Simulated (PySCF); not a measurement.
# Timings for C2H9FGeSi: PBE, B3LYP and more

C2H9FGeSi (SMILES C[SiH2][CH](F)[GeH3]) has 14 atoms, and is taken here as neutral and with spin multiplicity 1. An NMR calculation at the B3LYP/pcSseg-1 level (161 basis functions) needed 27 s in PySCF, on 1 thread of an Arm Neoverse N1. Every run below took under a minute.

Neighbour distances include: Ge–C 1.98 Å, Si–C 1.88 to 1.90 Å, C–F 1.40 Å, Ge–H 1.54 Å. NMR calculations, run with PySCF 2.14.0 (with in-house routines). Settings: pcSseg-1 (161 functions); density fitting.

| Method | Mean C shielding (ppm) | Mean H shielding (ppm) | HOMO–LUMO gap (eV) | Wall time | Hardware |
| --- | --- | --- | --- | --- | --- |
| KT3 | 145.9 | 28.47 | 6.27 | 35 s | 1 thread, Arm Neoverse N1 |
| PBE | 141.7 | 28.20 | 6.17 | 37 s | 1 thread, Arm Neoverse N1 |
| B3LYP | 141.8 | 28.49 | 7.99 | 27 s | 1 thread, Arm Neoverse N1 |
| PBE0 | 148.7 | 28.34 | 8.44 | 15 s | 1 thread, Arm Neoverse V1 |

With matching settings and hardware, B3LYP took about 0.72 times as long as PBE. A ratio under one can come from fewer iterations or a quieter host. No ratio to PBE is drawn for PBE0, since the runs differ in hardware.

Each time is the wall time of a single run on a shared host, where other jobs can slow it. The results hold for the settings shown, and need not be converged.
